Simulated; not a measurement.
# Timings for Si3H6F: HF and r²SCAN

Si3H6F (SMILES F[SiH2][SiH+][SiH3]) has 10 atoms, and is taken here with a charge of +1 and with spin multiplicity 1. A run at the r²SCAN-D4/def2-SVP level (98 basis functions) needed 2.4 s, on 2 threads of an AMD EPYC 7R43 (Zen 3). Every run below took under ten seconds.

Neighbour distances: Si–Si 2.37 to 2.39 Å, Si–F 1.61 Å, Si–H 1.46 to 1.47 Å. Single points, run with an electronic-structure code. Each run used 2 threads of an AMD EPYC 7R43 (Zen 3).
- r²SCAN-D4 (def2-SVP, 98 functions; no search from other starts): 2.4 s; energy −971.15775 hartree, HOMO–LUMO gap 2.73 eV
- HF (STO-3G, 38 functions): 0.24 s; energy −958.16840 hartree

No cost ratio is given, since the runs differ in settings.

The r²SCAN-D4/def2-SVP run was launched with `dft run input.yaml --threads 2 --pin off --max-ram 4350MiB --events-out events.jsonl --progress --plain --runs-dir runs`.

Times are wall-clock times, each measured once on a shared host, where other jobs can slow it. The times of the program are those of a development build of December 2026. Unless noted, its times include a search for a lower state from other starts. The results hold for the settings shown, and need not be converged.
